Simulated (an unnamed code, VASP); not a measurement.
How long does r²SCAN take for Y2Te?

The system is a crystal of composition Y2Te. A run at the r²SCAN level (3 atoms, 8×8×8 k mesh) took 7.5 min in VASP, with 1 MPI rank on an Intel Xeon Platinum 8481C (Sapphire Rapids).

Starting cell: 3 atoms, space group Fm-3m, edges of 5.392 Å, angles of 60°, 36.95 Å³ per atom. Relaxation of cell and atoms, run with the unnamed code. Further output: DOS, Bader charges, populations and fields on a grid. Settings: plane waves to 420 eV with fully relativistic PAW; an 8×8×8 k mesh; noncollinear spin; started from an earlier run; PBE+SOC. Result: relaxed volume 30.56 Å³/atom, no gap.

Another cell: 3 atoms, space group Fm-3m, edges of 5.386 Å, angles of 60°, 36.83 Å³ per atom. Single point with fields on a grid, run with VASP 6.6.1. Settings: plane waves to 550 eV with PAW (Te, Y_sv); an 8×8×8 k mesh; no spin polarisation. r²SCAN took 7.5 min with 1 MPI rank on an Intel Xeon Platinum 8481C (Sapphire Rapids). Result: no gap, pressure −6.9 GPa.

The time of r²SCAN includes a first step with PBE, which took 1.7 min.

Each step of the r²SCAN run was launched with:
    mpirun -np 1 vasp_std > vasp.out

Times are wall-clock times, each measured once on a host shared with other jobs, which makes it rough. Results belong to these settings; their convergence is not shown here.
